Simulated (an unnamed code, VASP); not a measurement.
What PBE and HSE06 cost for NaBS2

The system is a crystal of composition NaBS2. A run at the HSE06 level (4 atoms, 6×6×4 k mesh) needed 76 s in the unnamed code, on 4 threads of an Arm Neoverse N1.

Cell: 4 atoms, space group P-4m2, edges of 3.245, 3.245 and 6.430 Å, angles of 90°, 16.92 Å³ per atom. Single points with forces, stress and bands on a path, computed with the unnamed code. Settings: no spin polarisation. Hardware for each run: 4 threads of an Arm Neoverse N1.

Method  Basis        k mesh  Gap (eV)  Pressure (GPa)  Largest force (eV/Å)  Wall time
PBE     PAW, 420 eV  8×8×4   1.48      2.2             0.004                 3.2 s
r²SCAN  PAW, 500 eV  8×8×4   1.83      1.3             0.005                 6.3 s
HSE06   PAW, 420 eV  6×6×4   2.52      0.6             0.151                 76 s

No ratio to PBE is drawn for r²SCAN or HSE06, since the runs differ in settings.

Starting cell: 4 atoms, space group P-4m2, edges of 3.277, 3.277 and 6.502 Å, angles of 90°, 17.46 Å³ per atom. Relaxation of cell and atoms, run with VASP 6.6.1. Settings: plane waves to 550 eV with PAW (B, Na_pv, S); an 8×8×4 k mesh; no spin polarisation. r²SCAN result: relaxed volume 17.17 Å³/atom, gap 1.80 eV.

The HSE06 run was launched with:
    dft run input.yaml --threads 4 --pin off --max-ram 3686MiB --backend cpu --events-out ev --progress --plain --runs-dir out

Each time is the wall time of a single run on a shared host, where other jobs can slow it. The unnamed code was a development build of December 2026, and later builds may differ in speed. Gaps are read on the k mesh, which can miss the band edges. Results belong to these settings; their convergence is not shown here.
